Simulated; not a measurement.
# The cost of calculations on Al31As32

The system is a supercell of composition Al31As32. A run at the HSE06 level (63 atoms, 1×1×1 shifted k mesh) finished in 86 s, on one NVIDIA H100 GPU and 4 threads of an AMD EPYC 7R13 (Zen 3). Every run below took under five minutes.

Cell: 63 atoms, edges of 11.348 Å, angles of 90°, 23.20 Å³ per atom. Single point with forces, populations and analysis of states, computed with an electronic-structure code. Settings: plane waves to 420 eV with PAW; a 1×1×1 shifted k mesh; spin-polarised; symmetry off. HSE06 took 86 s on one NVIDIA H100 GPU and 4 threads of an AMD EPYC 7R13 (Zen 3). Result: largest force 0.369 eV/Å.

At one k point in this cell, the results of HSE06 may be off.

Starting cell: 63 atoms, edges of 11.348 Å, angles of 90°, 23.20 Å³ per atom. Its atoms' positions may differ from those above. Relaxation of the atoms, computed with an electronic-structure code. Further output: populations. Settings: plane waves to 420 eV with PAW; a 1×1×1 shifted k mesh; spin-polarised; symmetry off. PBEsol took 19 s on one NVIDIA H100 GPU and 4 threads of an AMD EPYC 7R13 (Zen 3). Result: gap 0.06 eV, net moment 1.00 μB.

The HSE06 run was launched with `dft run in.yaml --threads 4 --pin off --max-ram 42750MiB --runs-dir r --events-out ev --progress --plain --backend cuda --devices 0, --max-vram 37GiB`.

Each time is the wall time of a single run on a host shared with other jobs, which makes it rough. Other jobs may have used the GPU too. The program was a development build of December 2026, and later builds may differ in speed. With spin, its times can include a search for a lower state. Gaps lie between the cell's highest filled and lowest empty level on the k mesh. Some runs may not have reached the lowest state. Results belong to these settings; their convergence is not shown here.
